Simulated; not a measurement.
# Timings for Au5H4: PBE, RPA@PBE and more

Au5H4 has 9 atoms, and is taken here with a charge of +1 and with spin multiplicity 1. A run at the RPA@PBE/def2-TZVP level (224 basis functions) finished in 12 s, on 4 threads of an Arm Neoverse V2, building on an earlier run.

Neighbour distances: Au–Au 2.69 to 2.74 Å, Au–H 1.64 to 1.81 Å. Single points, computed with an electronic-structure code. Settings: no search from other starts; core potential. Each one ran with 4 threads of an Arm Neoverse V2.

| Method | Basis | Energy (hartree) | Correlation energy (hartree) | HOMO–LUMO gap (eV) | Wall time | Notes |
| --- | --- | --- | --- | --- | --- | --- |
| BLYP-D4 | def2-TZVP (224 functions) | −680.86691 | – | 2.77 | 4.1 s | started from an earlier run |
| PBE-D4 | def2-TZVP (224 functions) | −681.15305 | – | 2.87 | 4.2 s | started from an earlier run; also forces |
| r²SCAN-D4 | def2-TZVP (224 functions) | −681.23743 | – | 3.27 | 7.0 s | started from an earlier run |
| HSE06 | def2-TZVPD (251 functions) | −680.90796 | – | – | 17 s | unrestricted; also forces |
| PBE0-D4 | def2-TZVP (224 functions) | −680.91673 | – | 4.83 | 5.5 s | started from an earlier run |
| r²SCANh-D4 | def2-TZVP (224 functions) | −681.11159 | – | 4.01 | 8.5 s | started from an earlier run |
| B2PLYP | def2-TZVP (224 functions) | −679.94235 | – | – | 10 s | no frozen orbitals; started from an earlier run |
| MP2 | def2-TZVP (224 functions) | −678.33631 | −2.20506 | – | 5.5 s | no frozen orbitals; started from an earlier run |
| RPA@PBE | def2-TZVP (224 functions) | −678.83279 | −2.83394 | – | 12 s | no frozen orbitals; started from an earlier run |

No ratio to PBE-D4/def2-TZVP is drawn for the higher levels, since the runs differ in settings.

The RPA@PBE/def2-TZVP run was launched with `dft run in.yaml --threads 4 --pin off --events-out ev --progress --plain --max-ram 4787MiB`.

Times are wall-clock times, each measured once on a host shared with other jobs, which makes it rough. The times of the program are those of a development build of December 2026. Results belong to these settings; their convergence is not shown here.
